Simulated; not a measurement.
# Timings for C4H12Mo: PBE, PBE0 and more

C4H12Mo has 17 atoms, and is taken here with a charge of −1 and with spin multiplicity 2. A run at the PBE0-D4/def2-TZVPD level (296 basis functions) took 31 s, on 4 threads of an Arm Neoverse V1. Every run below took under a minute.

Neighbour distances: Mo–C 2.08 Å, C–H 1.11 Å. Single points, computed with an electronic-structure code. Settings: def2-TZVPD (296 functions); unrestricted; no search from other starts; core potential. Hardware for each run: 4 threads of an Arm Neoverse V1.

| Method | Energy (hartree) | Wall time | Notes |
| --- | --- | --- | --- |
| PBE-D4 | −227.67093 | 19 s | started from an earlier run |
| r²SCAN-D4 | −227.79763 | 37 s | started from an earlier run |
| PBE0-D4 | −227.65552 | 31 s |  |

No ratio to PBE-D4 is drawn for r²SCAN-D4 or PBE0-D4, because of different settings or a start from an earlier run. The highest filled level lies above zero in at least one run, where the extra charge is then held only by the finite basis.

The PBE0-D4 run was launched with `dft run in.yaml --threads 4 --pin off --events-out ev --progress --plain --max-ram 4787MiB`.

Each time is the wall time of a single run on a host shared with other jobs, which makes it rough. The program was a development build of December 2026, and later builds may differ in speed. Results belong to these settings; their convergence is not shown here.
